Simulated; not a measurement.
# How long does CCSD(T) take for Hf2S4?

Hf2S4 has 6 atoms, and is taken here as neutral and with spin multiplicity 1. A run at the CCSD(T)/def2-SVP level (136 basis functions) took 29 s, on 4 threads of an Arm Neoverse V2, building on an earlier run.

Neighbour distances: Hf–Hf 2.54 Å, Hf–S 2.46 to 2.63 Å, S–S 2.13 Å. Single points, run with an electronic-structure code. Settings: no search from other starts; core potential; started from an earlier run. Hardware for each run: 4 threads of an Arm Neoverse V2.
- PBE-D4 (def2-TZVP, 228 functions; also forces): 4.6 s; energy −1688.46619 hartree, HOMO–LUMO gap 1.61 eV, dipole 1.62 D
- revPBE-D4 (def2-TZVP, 228 functions): 3.5 s; energy −1688.91694 hartree, HOMO–LUMO gap 1.67 eV
- r²SCAN-D4 (def2-TZVP, 228 functions): 11 s; energy −1689.02326 hartree, HOMO–LUMO gap 1.98 eV
- PBE0-D4 (def2-TZVP, 228 functions): 7.0 s; energy −1688.50811 hartree, HOMO–LUMO gap 3.16 eV
- ωB97X-V (def2-TZVP, 228 functions): 17 s; energy −1688.74685 hartree, HOMO–LUMO gap 6.46 eV
- CCSD(T) (def2-SVP, 136 functions; 20 frozen orbitals): 29 s; energy −1685.75974 hartree, correlation energy −1.04784 hartree

No ratio to PBE-D4/def2-TZVP is drawn for the higher levels, since the runs differ in settings.

The CCSD(T)/def2-SVP run was launched with `dft run in.yaml --threads 4 --pin off --events-out ev --progress --plain --max-ram 4787MiB`.

Times are wall-clock times, each measured once on a host shared with other jobs, which makes it rough. The program was a development build of December 2026, and later builds may differ in speed. The results hold for the settings shown, and need not be converged.
